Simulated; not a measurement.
The cost of calculations on CH6B2Zn

CH6B2Zn has 10 atoms, and is taken here as neutral and with spin multiplicity 1. A run at the r²SCAN-D4/def2-SVP level (103 basis functions) finished in 1.8 s, on 2 threads of an Arm Neoverse V1.

Neighbour distances include: Zn–B 2.11 Å, B–C 1.58 Å, B–B 1.65 Å, C–H 1.09 Å. Single points, run with an electronic-structure code. Hardware for each run: 2 threads of an Arm Neoverse V1.

Method     Basis                     Energy (hartree)  Wall time  Notes
r²SCAN-D4  def2-SVP (103 functions)  −1870.34806       1.8 s      no search from other starts
HF         STO-3G (39 functions)     −1846.86125       0.68 s

No cost ratio is given, since the runs differ in settings.

The r²SCAN-D4/def2-SVP run was launched with:
    dft run input.yaml --threads 2 --pin off --max-ram 4350MiB --events-out events.jsonl --progress --plain --runs-dir runs

Times are wall-clock times, each measured once on a host shared with other jobs, which makes it rough. The times of the program are those of a development build of December 2026. Unless noted, its times include a search for a lower state from other starts. Results belong to these settings; their convergence is not shown here.
